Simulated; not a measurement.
# Timings for Zr16SeS31: PBEsol and HSE06

The system is a slab of composition Zr16SeS31. A run at the HSE06 level (48 atoms, 1×1×1 k mesh) took 9.0 min, on 7 threads of an Arm Neoverse V2. Every run below took under ten minutes.

Cell: 48 atoms, edges of 14.531, 14.531 and 18.000 Å, angles of 90°, 90° and 120°. Single point with forces, populations and analysis of states, computed with an electronic-structure code. Settings: plane waves to 420 eV with PAW; a 1×1×1 k mesh; no spin polarisation. HSE06 took 9.0 min on 7 threads of an Arm Neoverse V2. Result: gap 1.85 eV, largest force 0.097 eV/Å.

Starting cell: 48 atoms, edges of 14.531, 14.531 and 18.000 Å, angles of 90°, 90° and 120°. Its atoms' positions may differ from those above. Relaxation of the atoms, computed with an electronic-structure code. Further output: populations. Settings: plane waves to 420 eV with PAW; a 1×1×1 k mesh; no spin polarisation. PBEsol took 58 s on 7 threads of an Arm Neoverse V2. Result: gap 0.95 eV.

The HSE06 run was launched with `dft run in.yaml --threads 7 --pin off --max-ram 26600MiB --runs-dir r --events-out ev --progress --plain`.

Times are wall-clock times, each measured once on a shared host, where other jobs can slow it. The program was a development build of December 2026, and later builds may differ in speed. Gaps lie between the cell's highest filled and lowest empty level on the k mesh. The results hold for the settings shown, and need not be converged.
